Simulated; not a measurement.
# Timings for Y2RhSi3: PBE and r²SCAN

The system is a periodic cell of composition Y2RhSi3. A relaxation of cell and atoms at the r²SCAN level (24 atoms, 6×6×6 k mesh) took 3.1 min, on 8 threads of an Intel Xeon Platinum 8259CL (Cascade Lake). Every run below took under ten minutes.

Starting cell: 24 atoms, space group P6_3/mmc, edges of 8.180, 8.180 and 7.943 Å, angles of 90°, 90° and 120°, 19.18 Å³ per atom. Relaxations of cell and atoms, computed with an electronic-structure code. Settings: no spin polarisation.

| Method | Basis | k mesh | Relaxed volume (Å³/atom) | Gap (eV) | Wall time | Hardware |
| --- | --- | --- | --- | --- | --- | --- |
| PBE | PAW, 420 eV | 6×6×4 | 19.10 | none | 4.9 min | 1 thread, Arm Neoverse V2 |
| r²SCAN | PAW, 500 eV | 6×6×6 | 19.04 | none | 3.1 min | 8 threads, Intel Xeon Platinum 8259CL (Cascade Lake) |

No ratio is drawn from the two times, since the runs differ in hardware and settings.

The r²SCAN run was launched with `dft run input.yaml --threads 8 --pin off --max-ram 22528MiB --backend cpu --events-out ev --progress --plain --runs-dir out`.

Each time is the wall time of a single run on a shared host, where other jobs can slow it. The program was a development build of December 2026, and later builds may differ in speed. The results hold for the settings shown, and need not be converged.
